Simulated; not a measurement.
# What HF and r²SCAN cost for C4H8Li

C4H8Li has 13 atoms, and is taken here as neutral and with spin multiplicity 2. A run at the r²SCAN-D4/def2-SVP level (105 basis functions) needed 4.8 s, on 2 threads of an Arm Neoverse V1. Every run below took under ten seconds.

Neighbour distances: C–C 1.35 to 1.52 Å, Li–C 2.17 to 2.49 Å, C–H 1.08 to 1.11 Å, Li–H 1.82 Å. Single points, run with an electronic-structure code. Settings: unrestricted. Hardware for each run: 2 threads of an Arm Neoverse V1.

| Method | Basis | Energy (hartree) | Wall time | Notes |
| --- | --- | --- | --- | --- |
| r²SCAN-D4 | def2-SVP (105 functions) | −164.45577 | 4.8 s | no search from other starts |
| HF | STO-3G (33 functions) | −161.54866 | 0.38 s |  |

No ratio is drawn from the two times, since the runs differ in settings. ⟨S²⟩ of the unrestricted determinant reaches 1.02, against 0.75 for a pure spin state.

The r²SCAN-D4/def2-SVP run was launched with `dft run input.yaml --threads 2 --pin off --max-ram 4350MiB --events-out events.jsonl --progress --plain --runs-dir runs`.

Each time is the wall time of a single run on a shared host, where other jobs can slow it. The times of the program are those of a development build of December 2026. Unless noted, its times include a search for a lower state from other starts. The results hold for the settings shown, and need not be converged.
